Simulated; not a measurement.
# Timings for ZnB32As32: PBEsol and HSE06

The system is a supercell of composition ZnB32As32. A run at the HSE06 level (65 atoms, 1×1×1 shifted k mesh) took 16 s, on one NVIDIA GB200 GPU and 8 threads of an Arm Neoverse V2. Every run below took under a minute.

Cell: 65 atoms, edges of 9.536 Å, angles of 90°, 13.34 Å³ per atom. Single point with forces, populations and analysis of states, computed with an electronic-structure code. Settings: plane waves to 420 eV with PAW; a 1×1×1 shifted k mesh; no spin polarisation; symmetry off. HSE06 took 16 s on one NVIDIA GB200 GPU and 8 threads of an Arm Neoverse V2. Result: largest force 0.095 eV/Å.

At one k point in this cell, the results of HSE06 may be off.

Starting cell: 65 atoms, edges of 9.536 Å, angles of 90°, 13.34 Å³ per atom. Its atoms' positions may differ from those above. Relaxation of the atoms, run with an electronic-structure code. Further output: populations. Settings: plane waves to 420 eV with PAW; a 1×1×1 shifted k mesh; no spin polarisation; symmetry off. PBEsol took 7.2 s on one NVIDIA GB200 GPU and 8 threads of an Arm Neoverse V2. Result: gap 0.41 eV.

The HSE06 run was launched with `dft run in.yaml --threads 8 --pin off --max-ram 118750MiB --runs-dir r --events-out ev --progress --plain --backend cuda --devices 0, --max-vram 170GiB`.

Times are wall-clock times, each measured once on a host shared with other jobs, which makes it rough. Other jobs may have used the GPU too. The times of the program are those of a development build of December 2026. Gaps lie between the cell's highest filled and lowest empty level on the k mesh. Results belong to these settings; their convergence is not shown here.
